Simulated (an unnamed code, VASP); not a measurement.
# LiBe: results and run times by method

The system is a crystal of composition LiBe. A run at the HSE06 level (4 atoms, 7×4×3 k mesh) took 17 s in the unnamed code, on 2 threads of an Arm Neoverse V1.

Cell: 4 atoms, space group P2_1/m, edges of 2.296, 3.613 and 5.528 Å, angles of 90°, 94.2° and 90°, 11.43 Å³ per atom. Single points with forces and stress, computed with the unnamed code. Settings: no spin polarisation.
- PBE (plane waves to 1170 eV with PAW (JTH); 11×7×5 mesh; also fields on a grid): 11 s on 2 threads of an Intel Xeon Platinum 8259CL (Cascade Lake); no gap, pressure −0.1 GPa, largest force 0.020 eV/Å
- r²SCAN (plane waves to 500 eV with PAW; 7×4×3 mesh; also DOS and fields on a grid): 5.4 s on 2 threads of an Arm Neoverse V1; no gap, pressure 0.4 GPa, largest force 0.072 eV/Å
- HSE06 (plane waves to 420 eV with PAW; 7×4×3 mesh; also DOS): 17 s on 2 threads of an Arm Neoverse V1; no gap, pressure 0.0 GPa, largest force 0.151 eV/Å

No ratio to PBE is drawn for r²SCAN or HSE06, since the runs differ in hardware and settings.

The starting cell is the same as above. Relaxations of cell and atoms, computed with VASP 6.6.1. Settings: no spin polarisation.
- PBE (plane waves to 600 eV with PAW (Be, Li_sv); 10×6×4 mesh): relaxed volume 12.28 Å³/atom, no gap
- r²SCAN (plane waves to 830 eV with PAW (Be, Li_sv); 19×12×8 mesh): relaxed volume 11.51 Å³/atom, no gap

r²SCAN includes a first relaxation with PBE.

The HSE06 run was launched with `dft run input.yaml --threads 2 --pin off --max-ram 5632MiB --backend cpu --events-out ev --progress --plain --runs-dir out`.

Times are wall-clock times, each measured once on a shared host, where other jobs can slow it. The times of the unnamed code are those of a development build of December 2026. The results hold for the settings shown, and need not be converged.
